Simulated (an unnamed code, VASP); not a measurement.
# SrWO4 at 2 levels of theory: results, times and hardware

The system is a crystal of composition SrWO4. A relaxation of cell and atoms at the r²SCAN+rVV10 level (6 atoms, 6×6×4 k mesh) finished in 24 min in VASP, with 1 MPI rank on an Intel Xeon.

Starting cell: 6 atoms, space group P4/mmm, edges of 3.469, 3.469 and 5.731 Å, angles of 90°, 11.50 Å³ per atom. Relaxation of cell and atoms, run with VASP 6.6.1. Settings: plane waves to 660 eV with PAW (O, Sr_sv, W_sv); a 6×6×4 k mesh; no spin polarisation. r²SCAN+rVV10 took 24 min with 1 MPI rank on an Intel Xeon. Result: relaxed volume 11.63 Å³/atom, no gap.

The time of r²SCAN+rVV10 includes a first relaxation with PBE, which took 5.3 min.

Starting cell: 6 atoms, space group P4/mmm, edges of 3.945, 3.945 and 5.677 Å, angles of 90°, 14.72 Å³ per atom. Relaxation of cell and atoms, run with the unnamed code. Settings: plane waves to 420 eV with PAW; a 6×6×4 k mesh; no spin polarisation; PBEsol. Result: relaxed volume 11.50 Å³/atom, no gap.

Each step of the r²SCAN+rVV10 run was launched with `mpirun -np 1 vasp_std > vasp.out`.

Times are wall-clock times, each measured once on a shared host, where other jobs can slow it. The results hold for the settings shown, and need not be converged.
